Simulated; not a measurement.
# Sn3Ge13C16: results and run times by method

The system is a periodic cell of composition Sn3Ge13C16. A run at the r²SCAN level (64 atoms, 1×1×1 shifted k mesh) took 4.0 s, on one NVIDIA GB200 GPU and 8 threads of an Arm Neoverse V2.

Cell: 64 atoms, space group P1, edges of 9.308 Å, angles of 90°, 12.60 Å³ per atom. Single point with forces, populations and analysis of states, computed with an electronic-structure code. Settings: plane waves to 500 eV with PAW; a 1×1×1 shifted k mesh; no spin polarisation; symmetry off. r²SCAN took 4.0 s on one NVIDIA GB200 GPU and 8 threads of an Arm Neoverse V2. Result: gap 2.72 eV, largest force 0.068 eV/Å.

Starting cell: 64 atoms, space group P1, edges of 9.308 Å, angles of 90°, 12.60 Å³ per atom. Its atoms' positions may differ from those above. Relaxation of the atoms and part of the cell, computed with an electronic-structure code. Further output: populations. Settings: plane waves to 420 eV with PAW; a 1×1×1 shifted k mesh; no spin polarisation; symmetry off. PBEsol took 5.0 s on one NVIDIA GB200 GPU and 8 threads of an Arm Neoverse V2. Result: gap 2.33 eV.

The r²SCAN run was launched with `dft run in.yaml --threads 8 --pin off --max-ram 118750MiB --runs-dir r --events-out ev --progress --plain --backend cuda --devices 0, --max-vram 170GiB`.

Each time is the wall time of a single run on a host shared with other jobs, which makes it rough. Other jobs may have used the GPU too. The program was a development build of December 2026, and later builds may differ in speed. Gaps are read on the k mesh, which can miss the band edges. Results belong to these settings; their convergence is not shown here.
